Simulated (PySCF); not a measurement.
The cost of calculations on C6H4N

C6H4N (SMILES C#Cc1cc[n-]c1) has 11 atoms, and is taken here with a charge of −1 and with spin multiplicity 1. An NMR calculation at the PBE0/pcSseg-1 level (139 basis functions) needed 16 s in PySCF, on 1 thread of an Arm Neoverse V1. Every run below took under a minute.

Neighbour distances: C–N 1.34 to 1.35 Å, C–C 1.21 to 1.42 Å, C–H 1.05 to 1.08 Å. NMR calculations, run with PySCF 2.14.0 (with in-house routines). Settings: density fitting. Each run used 1 thread of an Arm Neoverse V1.

Method     Basis                     Mean C shielding (ppm)  Mean H shielding (ppm)  HOMO–LUMO gap (eV)  Wall time  Notes
BLYP       def2-SVP (118 functions)  91.2                    26.71                   4.14                13 s
BHandHLYP  cc-pVDZ (118 functions)   96.8                    26.60                   7.84                9.7 s      also field gradients
PBE0       pcSseg-1 (139 functions)  79.3                    26.19                   5.95                16 s       also field gradients and fields on a grid

No ratio to BLYP/def2-SVP is drawn for BHandHLYP/cc-pVDZ or PBE0/pcSseg-1, since the runs differ in settings.

Each time is the wall time of a single run on a host shared with other jobs, which makes it rough. The results hold for the settings shown, and need not be converged.
